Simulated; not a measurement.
# The cost of calculations on GaGeHO

GaGeHO has 4 atoms, and is taken here as neutral and with spin multiplicity 3, which need not be its ground state. A run at the CCSDT(Q)/cc-pVDZ level (73 basis functions) needed 7.1 min, on 1 thread of an Arm Neoverse N1. Every run below took under ten minutes.

Neighbour distances: Ga–Ge 2.76 Å, Ge–O 1.63 Å, Ga–H 1.78 Å. Single points, run with an electronic-structure code. Settings: cc-pVDZ (73 functions); unrestricted. Each run used 1 thread of an Arm Neoverse N1.

| Method | Energy (hartree) | Correlation energy (hartree) | Wall time | Notes |
| --- | --- | --- | --- | --- |
| PBE | −4076.84649 | – | 30 s |  |
| r²SCAN | −4077.45770 | – | 72 s |  |
| HF | −4073.88648 | – | 47 s |  |
| B3LYP | −4077.61196 | – | 17 s |  |
| HSE06 | −4076.91274 | – | 20 s |  |
| ωB97M-V | −4077.26236 | – | 85 s |  |
| B2PLYP | −4076.60711 | – | 33 s | 29 frozen orbitals |
| RPA@PBE | −4074.35854 | −0.55792 | 39 s | 29 frozen orbitals |
| CCSD(T) | −4074.23432 | −0.36024 | 2.9 min | 29 frozen orbitals |
| CCSDT(Q) | −4074.24089 | −0.36680 | 7.1 min | 29 frozen orbitals |

No ratio to PBE is drawn for the higher levels, because of searches for a lower state. Some correlated runs don't start from the lowest Hartree–Fock determinant. CCSDT(Q) lies 6.57 millihartree below CCSD(T). The T1 diagnostic reaches 0.075, so coupled cluster is less dependable here than usual.

The CCSDT(Q) run was launched with `dft run in.yaml --threads 1 --pin off --events-out ev --progress --plain --max-ram 2393MiB`.

Times are wall-clock times, each measured once on a shared host, where other jobs can slow it. The program was a development build of December 2026, and later builds may differ in speed. Unless noted, its times include a search for a lower state from other starts. The results hold for the settings shown, and need not be converged.
